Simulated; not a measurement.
# What LDA and CCSD(T) cost for C2H3ClTe

C2H3ClTe (SMILES C=C(Cl)[TeH]) has 7 atoms, and is taken here as neutral and with spin multiplicity 1. A run at the CCSD(T)/def2-TZVPP level (196 basis functions) needed 2.2 min, on 2 threads of an Arm Neoverse V1. Every run below took under five minutes.

Neighbour distances include: C–Te 2.10 Å, C–Cl 1.73 Å, C–C 1.33 Å, Te–H 1.66 Å. Single points, computed with an electronic-structure code. Settings: core potential. Each one ran with 2 threads of an Arm Neoverse V1.

| Method | Basis | Energy (hartree) | Correlation energy (hartree) | HOMO–LUMO gap (eV) | Dipole (D) | Wall time | Notes |
| --- | --- | --- | --- | --- | --- | --- | --- |
| LDA | def2-TZVPP (196 functions) | −803.64441 | – | 3.38 | – | 1.6 s |  |
| BLYP-D4 | def2-TZVPP (196 functions) | −806.17197 | – | 3.34 | – | 2.4 s |  |
| B97M-V | def2-TZVPP (196 functions) | −806.11814 | – | 3.79 | – | 12 s |  |
| r²SCAN-D4 | def2-TZVPP (196 functions) | −806.27265 | – | 3.77 | 0.99 | 6.5 s | also forces |
| HSE06-D4 | def2-TZVPP (196 functions) | −805.99921 | – | 4.50 | – | 4.1 s |  |
| LC-ωPBE | def2-TZVPP (196 functions) | −806.09294 | – | 9.98 | – | 3.2 s |  |
| PBE0-D4 | def2-TZVPP (196 functions) | −806.01348 | – | 5.26 | – | 3.8 s |  |
| B2PLYP | def2-TZVPP (196 functions) | −805.86650 | – | – | – | 7.0 s | 11 frozen orbitals |
| MP2 | def2-QZVPP (356 functions) | −805.17839 | −1.18048 | – | – | 25 s | 11 frozen orbitals |
| RPA@PBE | def2-TZVPP (196 functions) | −805.36879 | −1.43682 | – | – | 7.0 s | 11 frozen orbitals |
| CCSD(T) | def2-TZVPP (196 functions) | −805.00434 | −1.02463 | – | – | 2.2 min | 11 frozen orbitals |

At the same numerical settings on the same kind of machine, B2PLYP/def2-TZVPP took about 4.5 times as long as LDA/def2-TZVPP, RPA@PBE/def2-TZVPP about 4.5 times and CCSD(T)/def2-TZVPP about 84 times. No ratio to LDA/def2-TZVPP is drawn for r²SCAN-D4/def2-TZVPP or MP2/def2-QZVPP, since the runs differ in settings.

The CCSD(T)/def2-TZVPP run was launched with `dft run in.yaml --threads 2 --pin off --events-out ev --progress --plain --max-ram 4352MiB`.

Each time is the wall time of a single run on a host shared with other jobs, which makes it rough. The times of the program are those of a development build of December 2026. Unless noted, its times include a search for a lower state from other starts. Results belong to these settings; their convergence is not shown here.
